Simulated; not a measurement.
# Timings for Ga63O95F: PBE and r²SCAN

The system is a supercell of composition Ga63O95F with a charge of −1 per cell. A run at the r²SCAN level (159 atoms, 1×1×1 k mesh) took 8.0 s, on one NVIDIA H100 GPU and 4 threads of an AMD EPYC 7R13 (Zen 3). Every run below took under five minutes.

Cell: 159 atoms, edges of 12.456, 12.333 and 11.754 Å, angles of 90°, 103.7° and 90°, 11.03 Å³ per atom. Single points with forces, run with an electronic-structure code. Settings: spin-polarised; total moment held. Hardware for each run: one NVIDIA H100 GPU and 4 threads of an AMD EPYC 7R13 (Zen 3).

| Method | Basis | k mesh | Gap (eV) | Largest force (eV/Å) | Net moment (μB) | Wall time | Notes |
| --- | --- | --- | --- | --- | --- | --- | --- |
| PBE | PAW (an earlier set), 420 eV | 2×2×2 shifted | 0.10 | 0.036 | 1.00 | 80 s | started from an earlier run; also populations, field gradients and analysis of states |
| r²SCAN | PAW (an earlier set), 500 eV | 1×1×1 | 0.20 | 0.397 | 1.00 | 8.0 s |  |

No ratio is drawn from the two times, since the runs differ in settings.

Each time is the wall time of a single run on a host shared with other jobs, which makes it rough. Other jobs may have used the GPU too. The program was a development build of December 2026, and later builds may differ in speed. With spin, its times can include a search for a lower state. Gaps lie between the cell's highest filled and lowest empty level on the k mesh. Results belong to these settings; their convergence is not shown here.
